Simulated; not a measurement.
# What MP2 and CCSD(T) cost for CH2AlClF

CH2AlClF (SMILES [F][Al][CH2]Cl) has 6 atoms, and is taken here as neutral and with spin multiplicity 2. A run at the CCSD(T)/def2-SVP level (74 basis functions) took 11 s, on 1 thread of an Intel Xeon Platinum 8259CL (Cascade Lake).

Neighbour distances: C–Cl 1.79 Å, Al–F 1.67 Å, Al–C 2.00 Å, C–H 1.10 Å. Single points, run with an electronic-structure code. Settings: unrestricted. Each run used 1 thread of an Intel Xeon Platinum 8259CL (Cascade Lake).
- MP2 (def2-TZVPP, 174 functions; 12 frozen orbitals): 7.8 s; energy −840.68053 hartree, correlation energy −0.66542 hartree
- CCSD(T) (def2-SVP, 74 functions; 12 frozen orbitals): 11 s; energy −840.13837 hartree, correlation energy −0.54376 hartree

No ratio is drawn from the two times, since the runs differ in settings.

The CCSD(T)/def2-SVP run was launched with `dft run input.yaml --threads 1 --pin off --max-ram 2610MiB --events-out events.jsonl --progress --plain --runs-dir runs`.

Each time is the wall time of a single run on a shared host, where other jobs can slow it. The times of the program are those of a development build of December 2026. Unless noted, its times include a search for a lower state from other starts. Results belong to these settings; their convergence is not shown here.
